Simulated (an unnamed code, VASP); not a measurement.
# Timings for C62As: HSE06 and more

The system is a supercell of composition C62As with a charge of +1 per cell. A run at the HSE06 level (63 atoms, 1×1×1 shifted k mesh) took 97 s in the unnamed code, on 7 threads of an Arm Neoverse V2.

Cell: 63 atoms, edges of 7.108 Å, angles of 90°, 5.70 Å³ per atom. Single points with forces, populations and analysis of states, computed with the unnamed code. Settings: a 1×1×1 shifted k mesh; spin-polarised; symmetry off. Hardware for each run: 7 threads of an Arm Neoverse V2.

| Method | Basis | Gap (eV) | Largest force (eV/Å) | Net moment (μB) | Wall time |
| --- | --- | --- | --- | --- | --- |
| r²SCAN | PAW, 500 eV | 0.68 | 0.097 | 2.00 | 28 s |
| HSE06 | PAW, 420 eV | – | 0.086 | – | 97 s |

No cost ratio is given, since the runs differ in settings. At one k point in this cell, the results of HSE06 may be off.

Cell: 63 atoms, edges of 7.108 Å, angles of 90°, 5.70 Å³ per atom. Its atoms' positions may differ from those above. Single points with forces and stress, run with VASP 6.6.1. Settings: a 1×1×1 shifted k mesh; no spin polarisation; symmetry off. Each run used 1 MPI rank on an Intel Xeon.

| Method | Basis | Gap (eV) | Largest force (eV/Å) | Notes |
| --- | --- | --- | --- | --- |
| PBEsol | PAW (As, C), 520 eV | none | 0.075 |  |
| r²SCAN | PAW (As, C), 580 eV | none | 0.165 | also fields on a grid |

The HSE06 run was launched with `dft run in.yaml --threads 7 --pin off --max-ram 13300MiB --runs-dir r --events-out ev --progress --plain`.

Each time is the wall time of a single run on a host shared with other jobs, which makes it rough. The times of the unnamed code are those of a development build of December 2026. With spin, its times can include a search for a lower state. Gaps lie between the cell's highest filled and lowest empty level on the k mesh. The 1×1×1 mesh is coarse, and a denser one would cost more. Some runs may not have reached the lowest state. Results belong to these settings; their convergence is not shown here.
